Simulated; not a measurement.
# The cost of calculations on Hf7SnO16

The system is a periodic cell of composition Hf7SnO16. A relaxation of cell and atoms at the r²SCAN level (24 atoms, 4×6×6 k mesh) finished in 10 min, on 8 threads of an Intel Xeon 6975P-C (Granite Rapids).

Starting cell: 24 atoms, space group P1, edges of 10.439, 5.005 and 5.033 Å, angles of 90°, 10.96 Å³ per atom. Relaxations of cell and atoms, computed with an electronic-structure code. Settings: no spin polarisation.

| Method | Basis | k mesh | Relaxed volume (Å³/atom) | Gap (eV) | Wall time | Hardware | Notes |
| --- | --- | --- | --- | --- | --- | --- | --- |
| PBE | PAW (an earlier set), 420 eV | 2×4×4 | 11.58 | 3.52 | 2.7 min | 8 threads, Intel Xeon Platinum 8259CL (Cascade Lake) |  |
| PBEsol | PAW (an earlier set), 420 eV | 4×6×6 | 11.09 | 3.48 | 10 min | 8 threads, Intel Xeon Platinum 8259CL (Cascade Lake) |  |
| r²SCAN | PAW (an earlier set), 500 eV | 4×6×6 | 11.23 | 4.29 | 10 min | 8 threads, Intel Xeon 6975P-C (Granite Rapids) | also fields on a grid |

No ratio to PBE is drawn for r²SCAN, since the runs differ in hardware and settings.

The r²SCAN run was launched with `dft run input.yaml --threads 8 --pin off --max-ram 24576MiB --backend cpu --events-out ev --progress --plain --runs-dir out`.

Each time is the wall time of a single run on a host shared with other jobs, which makes it rough. The times of the program are those of a development build of December 2026. Gaps are read on the k mesh, which can miss the band edges. Results belong to these settings; their convergence is not shown here.
